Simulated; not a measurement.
How long does RPA@PBE take for Hg2O2?

Hg2O2 has 4 atoms, and is taken here as neutral and with spin multiplicity 5, which need not be its ground state. A run at the RPA@PBE/def2-TZVP level (148 basis functions) finished in 2.5 s, on 4 threads of an AMD EPYC 9R45 (Zen 5), building on an earlier run.

Neighbour distances: Hg–O 2.17 to 2.40 Å. Single points, run with an electronic-structure code. Settings: def2-TZVP (148 functions); unrestricted; no search from other starts; core potential; started from an earlier run. Each run used 4 threads of an AMD EPYC 9R45 (Zen 5).

Method      Energy (hartree)  Correlation energy (hartree)  Wall time  Notes
PBE-D4      −457.20285        –                             2.1 s
revPBE-D4   −457.41117        –                             2.0 s
r²SCAN-D4   −457.34770        –                             4.1 s
PBE0-D4     −457.10734        –                             2.8 s
r²SCAN0-D4  −457.20124        –                             4.9 s
ωB97M-V     −457.05217        –                             10 s
B2PLYP      −456.78697        –                             3.4 s      2 frozen orbitals
RPA@PBE     −456.35417        −1.82161                      2.5 s      2 frozen orbitals

No ratio to PBE-D4 is drawn for the higher levels, because of a start from an earlier run.

The RPA@PBE run was launched with:
    dft run in.yaml --threads 4 --pin off --events-out ev --progress --plain --max-ram 3916MiB

Times are wall-clock times, each measured once on a host shared with other jobs, which makes it rough. The program was a development build of December 2026, and later builds may differ in speed. The results hold for the settings shown, and need not be converged.
